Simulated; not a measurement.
The cost of calculations on CH3PSSe

CH3PSSe has 7 atoms, and is taken here as neutral and with spin multiplicity 1. A geometry optimisation at the BHLYP-D4/def2-SVP level (97 basis functions) took 42 s, on 2 threads of an Arm Neoverse V2. Every run below took under a minute.

Neighbour distances at the start include: Se–S 2.70 Å, C–Se 1.61 Å, P–S 2.11 Å, C–S 1.78 Å. Geometry optimisations, run with an electronic-structure code. Settings: def2-SVP (97 functions).

Method    Energy (hartree)  Dipole (D)  Wall time  Hardware
LDA       −3174.00566       3.23        25 s       2 threads, Intel Xeon at 2.8 GHz (Skylake/Cascade Lake)
PBE-D4    −3179.70127       3.15        36 s       2 threads, Arm Neoverse V1
BHLYP-D4  −3180.38670       3.45        42 s       2 threads, Arm Neoverse V2

No ratio to PBE-D4 is drawn for BHLYP-D4, since the runs differ in hardware and settings.

The BHLYP-D4 run was launched with:
    dft run input.yaml --threads 2 --pin off --max-ram 3072MiB --backend cpu --events-out ev --progress --plain --runs-dir out

Times are wall-clock times, each measured once on a host shared with other jobs, which makes it rough. The program was a development build of December 2026, and later builds may differ in speed. Unless noted, its times include a search for a lower state from other starts. Results belong to these settings; their convergence is not shown here.
